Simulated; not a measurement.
# What HF and r²SCAN cost for ZnGaSiHF

ZnGaSiHF has 5 atoms, and is taken here as neutral and with spin multiplicity 2. A run at the r²SCAN-D4/def2-SVP level (100 basis functions) needed 5.7 s, on 2 threads of an Arm Neoverse V2.

Neighbour distances: Zn–Ga 2.67 Å, Ga–Si 2.52 Å, Si–F 1.72 Å. No bond of normal length joins ZnGaSiF and H, which come within 2.10 Å. Single points, run with an electronic-structure code. Settings: unrestricted. Each run used 2 threads of an Arm Neoverse V2.
- r²SCAN-D4 (def2-SVP, 100 functions; no search from other starts): 5.7 s; energy −4093.36882 hartree
- HF (STO-3G, 51 functions): 35 s; energy −4042.57935 hartree

No cost ratio is given, since the runs differ in settings. ⟨S²⟩ of the unrestricted determinant reaches 3.15, against 0.75 for a pure spin state.

The r²SCAN-D4/def2-SVP run was launched with `dft run input.yaml --threads 2 --pin off --max-ram 4350MiB --events-out events.jsonl --progress --plain --runs-dir runs`.

Times are wall-clock times, each measured once on a shared host, where other jobs can slow it. The times of the program are those of a development build of December 2026. Unless noted, its times include a search for a lower state from other starts. The results hold for the settings shown, and need not be converged.
